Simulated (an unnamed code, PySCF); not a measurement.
# What MP2 cost for GeSiH4Cl2

GeSiH4Cl2 has 8 atoms, and is taken here with a charge of +1 and with spin multiplicity 2. A run at the MP2/ccECP-cc-pVTZ level (172 basis functions) took 2.2 min in PySCF, on 1 thread of an Arm Neoverse V1.

Neighbour distances: Ge–Si 2.38 Å, Si–Cl 2.08 Å, Ge–H 1.54 Å, Si–H 1.48 Å. Single point, run with the unnamed code. Settings: def2-TZVPD (225 functions); unrestricted; PBE0. Result: energy −3288.38120 hartree.

Another geometry was used too. Neighbour distances: Ge–Si 2.38 Å, Si–Cl 2.05 Å, Ge–H 1.53 to 1.54 Å, Si–H 1.48 Å. Single point, run with PySCF 2.14.0. Settings: ccECP-cc-pVTZ (172 functions); unrestricted; core potential. MP2 took 2.2 min on 1 thread of an Arm Neoverse V1. Result: energy −39.62506 hartree, correlation energy −0.61602 hartree.

The MP2/ccECP-cc-pVTZ run was launched with `OMP_NUM_THREADS=1 python run.py`.

Each time is the wall time of a single run on a host shared with other jobs, which makes it rough. The unnamed code was a development build of December 2026. The results hold for the settings shown, and need not be converged.
